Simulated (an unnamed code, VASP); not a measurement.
# Timings for MgBi2Se4: r²SCAN

The system is a crystal of composition MgBi2Se4. A relaxation of cell and atoms at the r²SCAN+rVV10 level (7 atoms, 6×6×6 k mesh) needed 92 s in the unnamed code, on 4 threads of an Arm Neoverse V1.

Starting cell: 7 atoms, space group I4/mmm, edges of 6.185 Å, angles of 110.9°, 110.9° and 106.6°, 25.97 Å³ per atom. Relaxation of cell and atoms, run with the unnamed code. Further output: fields on a grid. Settings: plane waves to 500 eV with PAW; a 6×6×6 k mesh; no spin polarisation. r²SCAN+rVV10 took 92 s on 4 threads of an Arm Neoverse V1. Result: relaxed volume 26.57 Å³/atom, no gap.

The cell is the same as at the start above. Single point with forces and stress, computed with VASP 6.6.1. Settings: plane waves to 600 eV with PAW (Bi_d, Mg, Se); a 4×4×4 k mesh; no spin polarisation; PBEsol, with 1 MPI rank on an Intel Xeon. Result: no gap, pressure 0.1 GPa.

The r²SCAN+rVV10 run was launched with `dft run input.yaml --threads 4 --pin off --max-ram 4608MiB --backend cpu --events-out ev --progress --plain --runs-dir out`.

Times are wall-clock times, each measured once on a shared host, where other jobs can slow it. The unnamed code was a development build of December 2026, and later builds may differ in speed. The results hold for the settings shown, and need not be converged.
